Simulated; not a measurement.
# Timings for CH4GaSi: r²SCAN and PBE0

CH4GaSi (SMILES [SiH2+][CH2][Ga]) has 7 atoms, and is taken here with a charge of +1 and with spin multiplicity 3, which need not be its ground state. A run at the PBE0/def2-TZVPD level (170 basis functions) took 10 s, on 1 thread of an Intel Xeon 6975P-C (Granite Rapids). Every run below took under a minute.

Neighbour distances: Ga–C 2.32 Å, Si–C 1.75 Å, Si–H 1.48 Å, C–H 1.10 Å. Single point, run with an electronic-structure code. Settings: def2-TZVPD (170 functions); unrestricted. PBE0 took 10 s on 1 thread of an Intel Xeon 6975P-C (Granite Rapids). Result: energy −2254.07266 hartree.

Another geometry was used too. Neighbour distances: Ga–C 2.44 Å, Si–C 1.81 Å, Si–H 1.46 Å, C–H 1.10 Å. Single point, computed with an electronic-structure code. Settings: def2-SVP (84 functions); unrestricted; no search from other starts. r²SCAN-D4 took 2.5 s on 1 thread of an Intel Xeon 6975P-C (Granite Rapids). Result: energy −2254.04123 hartree.

The PBE0/def2-TZVPD run was launched with `dft run input.yaml --threads 1 --pin off --max-ram 2610MiB --events-out events.jsonl --progress --plain --runs-dir runs`.

Times are wall-clock times, each measured once on a shared host, where other jobs can slow it. The times of the program are those of a development build of December 2026. Unless noted, its times include a search for a lower state from other starts. The results hold for the settings shown, and need not be converged.
